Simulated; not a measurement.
# GeCl: results and run times by method

GeCl has 2 atoms, and is taken here as neutral and with spin multiplicity 4, which need not be its ground state. A run at the CCSDTQ/cc-pVDZ level (45 basis functions) took 29 s, on one NVIDIA H100 GPU and 2 threads of an AMD EPYC 7R13 (Zen 3).

Neighbour distances: Ge–Cl 2.18 Å. Single points, computed with an electronic-structure code. Settings: unrestricted.

| Method | Basis | Energy (hartree) | Correlation energy (hartree) | Dipole (D) | Wall time | Hardware | Notes |
| --- | --- | --- | --- | --- | --- | --- | --- |
| PBE | cc-pVDZ (45 functions) | −2536.54592 | – | – | 1.5 s | 1 thread, AMD EPYC 7R13 (Zen 3) |  |
| r²SCAN | cc-pVDZ (45 functions) | −2537.01168 | – | 1.00 | 3.9 s | 1 thread, AMD EPYC 7R13 (Zen 3) | also forces |
| HF | cc-pVDZ (45 functions) | −2534.76481 | – | – | 0.60 s | 1 thread, AMD EPYC 7R13 (Zen 3) |  |
| B3LYP | cc-pVDZ (45 functions) | −2537.10436 | – | – | 1.3 s | 1 thread, AMD EPYC 7R13 (Zen 3) |  |
| BHLYP | cc-pVDZ (45 functions) | −2537.03167 | – | – | 1.4 s | 1 thread, AMD EPYC 7R13 (Zen 3) |  |
| ωB97M-V | cc-pVDZ (45 functions) | −2536.91219 | – | 0.88 | 4.8 s | 1 thread, AMD EPYC 7R13 (Zen 3) | also forces |
| B2PLYP | cc-pVDZ (45 functions) | −2536.48748 | – | – | 1.7 s | 1 thread, AMD EPYC 7R13 (Zen 3) | 19 frozen orbitals |
| RPA@PBE | cc-pVDZ (45 functions) | −2535.04025 | −0.30452 | – | 3.0 s | 1 thread, AMD EPYC 7R13 (Zen 3) | 19 frozen orbitals |
| CCSD(T) | cc-pVDZ (45 functions) | −2534.95942 | −0.19462 | – | 4.7 s | 1 thread, AMD EPYC 7R13 (Zen 3) | 19 frozen orbitals; also forces |
| CCSD(T) | cc-pVTZ (77 functions) | −2535.12223 | −0.26768 | – | 15 s | 1 thread, AMD EPYC 7R13 (Zen 3) | 19 frozen orbitals; also forces |
| CCSDT(Q) | cc-pVDZ (45 functions) | −2534.96056 | −0.19575 | – | 9.0 s | 1 thread, AMD EPYC 7R13 (Zen 3) | 19 frozen orbitals |
| CCSDTQ | cc-pVDZ (45 functions) | −2534.96054 | −0.19572 | – | 29 s | 1 × NVIDIA H100 + 2 threads, AMD EPYC 7R13 (Zen 3) | 19 frozen orbitals |

No ratio to PBE/cc-pVDZ is drawn for the higher levels, because of different hardware or settings or searches for a lower state. CCSDTQ/cc-pVDZ lies 1.12 millihartree below CCSD(T)/cc-pVDZ.

The CCSDTQ/cc-pVDZ run was launched with `dft run in.yaml --threads 2 --pin off --events-out ev --progress --plain --max-ram 24576MiB --backend cuda --devices 0, --max-vram 18GiB`.

Times are wall-clock times, each measured once on a host shared with other jobs, which makes it rough. Other jobs may have used the GPU too. The times of the program are those of a development build of December 2026. Unless noted, its times include a search for a lower state from other starts. The results hold for the settings shown, and need not be converged.
